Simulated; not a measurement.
# C3H2Li2: results and run times by method

C3H2Li2 has 7 atoms, and is taken here as neutral and with spin multiplicity 1. A run at the CCSD(T)/def2-TZVPP level (159 basis functions) took 29 s, on 1 thread of an Intel Xeon 6975P-C (Granite Rapids). Every run below took under a minute.

Neighbour distances: C–C 1.27 to 1.40 Å, Li–C 1.86 to 2.13 Å, C–H 1.10 Å. Single points, run with an electronic-structure code. Each run used 1 thread of an Intel Xeon 6975P-C (Granite Rapids).

| Method | Basis | Energy (hartree) | Correlation energy (hartree) | HOMO–LUMO gap (eV) | Dipole (D) | Wall time | Notes |
| --- | --- | --- | --- | --- | --- | --- | --- |
| PBE0 | def2-TZVPD (163 functions) | −130.35591 | – | 2.85 | 7.27 | 4.2 s | also forces |
| CCSD(T) | def2-TZVPP (159 functions) | −130.24680 | −0.60984 | – | – | 29 s | 3 frozen orbitals |

No cost ratio is given, since the runs differ in settings.

The CCSD(T)/def2-TZVPP run was launched with `dft run input.yaml --threads 1 --pin off --max-ram 2610MiB --events-out events.jsonl --progress --plain --runs-dir runs`.

Each time is the wall time of a single run on a host shared with other jobs, which makes it rough. The program was a development build of December 2026, and later builds may differ in speed. Unless noted, its times include a search for a lower state from other starts. The results hold for the settings shown, and need not be converged.
